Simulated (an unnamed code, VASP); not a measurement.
# The cost of calculations on Ta5Cu

The system is a crystal of composition Ta5Cu. A run at the r²SCAN level (6 atoms, 12×12×4 k mesh) took 2.4 min in the unnamed code, on 1 thread of an Intel Xeon at 2.5 GHz (Skylake/Cascade Lake).

Starting cell: 6 atoms, space group Cmmm, edges of 2.744, 2.744 and 13.450 Å, angles of 90°, 90° and 109.4°, 15.92 Å³ per atom. Relaxation of cell and atoms, computed with VASP 6.6.1. Settings: plane waves to 600 eV with PAW (Cu, Ta_pv); a 6×6×2 k mesh; no spin polarisation; PBE. Result: relaxed volume 17.47 Å³/atom, no gap.

Another cell: 6 atoms, space group Cmmm, edges of 2.834, 2.834 and 13.509 Å, angles of 90°, 90° and 106.3°, 17.35 Å³ per atom. Single point with forces and stress, computed with the unnamed code. Settings: plane waves to 500 eV with PAW; a 12×12×4 k mesh; no spin polarisation. r²SCAN took 2.4 min on 1 thread of an Intel Xeon at 2.5 GHz (Skylake/Cascade Lake). Result: no gap, pressure −3.0 GPa, largest force 0.063 eV/Å.

The r²SCAN run was launched with `dft run input.yaml --threads 1 --pin off --max-ram 2560MiB --backend cpu --events-out ev --progress --plain --runs-dir out`.

Times are wall-clock times, each measured once on a shared host, where other jobs can slow it. The unnamed code was a development build of December 2026, and later builds may differ in speed. Results belong to these settings; their convergence is not shown here.
